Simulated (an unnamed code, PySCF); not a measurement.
# The cost of calculations on C6H7B

C6H7B (SMILES BC1=CC(=C)C1=C) has 14 atoms, and is taken here as neutral and with spin multiplicity 1. A run at the CCSD(T)/def2-SVP level (133 basis functions) finished in 13 s in the unnamed code, on 4 threads of an Arm Neoverse V2.

Neighbour distances: C–C 1.32 to 1.49 Å, B–C 1.53 Å, C–H 1.08 Å, B–H 1.17 Å. NMR calculations with field gradients and a triplet excitation, run with PySCF 2.14.0 (with in-house routines). Settings: density fitting. Each run used 1 thread of an AMD EPYC 7B13 (Zen 3).

| Method | Basis | Mean C shielding (ppm) | Mean H shielding (ppm) | HOMO–LUMO gap (eV) |
| --- | --- | --- | --- | --- |
| OLYP | pcJ-1 (259 functions) | 40.5 | 25.66 | 2.65 |
| PBE0 | pcSseg-1 (154 functions) | 40.2 | 25.41 | 4.41 |

Another geometry was used too. Neighbour distances: C–C 1.33 to 1.51 Å, B–C 1.53 Å, C–H 1.09 Å, B–H 1.21 Å. Single points, computed with the unnamed code. Each one ran with 4 threads of an Arm Neoverse V2.

| Method | Basis | Energy (hartree) | Correlation energy (hartree) | Wall time | Notes |
| --- | --- | --- | --- | --- | --- |
| MP2 | def2-TZVPP (315 functions) | −256.98083 | −1.03549 | 5.7 s | 7 frozen orbitals |
| CCSD(T) | def2-SVP (133 functions) | −256.62151 | −0.95556 | 13 s | 7 frozen orbitals |

No cost ratio is given, since the runs differ in settings.

Neighbour distances: C–C 1.32 to 1.49 Å, B–C 1.53 Å, C–H 1.08 Å, B–H 1.17 Å. Single point, run with the unnamed code. Settings: def2-SVP (133 functions); no search from other starts. r²SCAN-D4 took 1.4 s on 4 threads of an Arm Neoverse V2. Result: energy −257.22776 hartree.

The CCSD(T)/def2-SVP run was launched with `dft run input.yaml --threads 4 --pin off --max-ram 7830MiB --events-out events.jsonl --progress --plain --runs-dir runs`.

Each time is the wall time of a single run on a host shared with other jobs, which makes it rough. The times of the unnamed code are those of a development build of December 2026. Unless noted, its times include a search for a lower state from other starts. The results hold for the settings shown, and need not be converged.
